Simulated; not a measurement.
Timings for Cd16Te3Se13: PBEsol and HSE06

The system is a periodic cell of composition Cd16Te3Se13. A run at the HSE06 level (128 atoms, 1×1×1 k mesh) needed 5.5 min, on one NVIDIA GB200 GPU and 8 threads of an Arm Neoverse V2. Every run below took under ten minutes.

Cell: 128 atoms, space group P1, edges of 17.415 Å, angles of 60°, 29.18 Å³ per atom. Single point with forces, populations and analysis of states, run with an electronic-structure code. Settings: plane waves to 420 eV with PAW; a 1×1×1 k mesh; no spin polarisation. HSE06 took 5.5 min on one NVIDIA GB200 GPU and 8 threads of an Arm Neoverse V2. Result: gap 1.43 eV, largest force 0.043 eV/Å.

Starting cell: 128 atoms, space group P1, edges of 17.417 Å, angles of 60°, 29.19 Å³ per atom. Relaxation of the atoms and part of the cell, computed with an electronic-structure code. Further output: populations. Settings: plane waves to 420 eV with PAW; a 1×1×1 shifted k mesh; no spin polarisation. PBEsol took 12 s on one NVIDIA GB200 GPU and 8 threads of an Arm Neoverse V2. Result: relaxed volume 29.18 Å³/atom, gap 1.50 eV.

The HSE06 run was launched with:
    dft run in.yaml --threads 8 --pin off --max-ram 118750MiB --runs-dir r --events-out ev --progress --plain --backend cuda --devices 0, --max-vram 170GiB

Times are wall-clock times, each measured once on a shared host, where other jobs can slow it. Other jobs may have used the GPU too. The program was a development build of December 2026, and later builds may differ in speed. Gaps are read on the k mesh, which can miss the band edges. The results hold for the settings shown, and need not be converged.
